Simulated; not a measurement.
# The cost of calculations on C3HClO2S

C3HClO2S (SMILES S=c1occ(Cl)o1) has 8 atoms, and is taken here as neutral and with spin multiplicity 1. A run at the CCSD(T)/def2-SVP level (111 basis functions) finished in 15 s, on 2 threads of an Arm Neoverse V1.

Neighbour distances include: C–Cl 1.70 Å, C–S 1.62 Å, C–O 1.36 to 1.38 Å, C–C 1.34 Å. Single points, computed with an electronic-structure code. Each run used 2 threads of an Arm Neoverse V1.

| Method | Basis | Energy (hartree) | Correlation energy (hartree) | Wall time | Notes |
| --- | --- | --- | --- | --- | --- |
| MP2 | def2-TZVPP (253 functions) | −1122.28823 | −1.27668 | 8.7 s | 15 frozen orbitals |
| CCSD(T) | def2-SVP (111 functions) | −1121.47205 | −1.07462 | 15 s | 15 frozen orbitals |

No ratio is drawn from the two times, since the runs differ in settings.

Another geometry was used too. Neighbour distances include: C–Cl 1.68 Å, C–S 1.61 Å, C–O 1.35 to 1.37 Å, C–C 1.34 Å. Single point, computed with an electronic-structure code. Settings: def2-SVP (111 functions); no search from other starts. r²SCAN-D4 took 2.3 s on 2 threads of an Arm Neoverse V1. Result: energy −1123.05844 hartree.

The CCSD(T)/def2-SVP run was launched with `dft run input.yaml --threads 2 --pin off --max-ram 4350MiB --events-out events.jsonl --progress --plain --runs-dir runs`.

Each time is the wall time of a single run on a shared host, where other jobs can slow it. The times of the program are those of a development build of December 2026. Unless noted, its times include a search for a lower state from other starts. The results hold for the settings shown, and need not be converged.
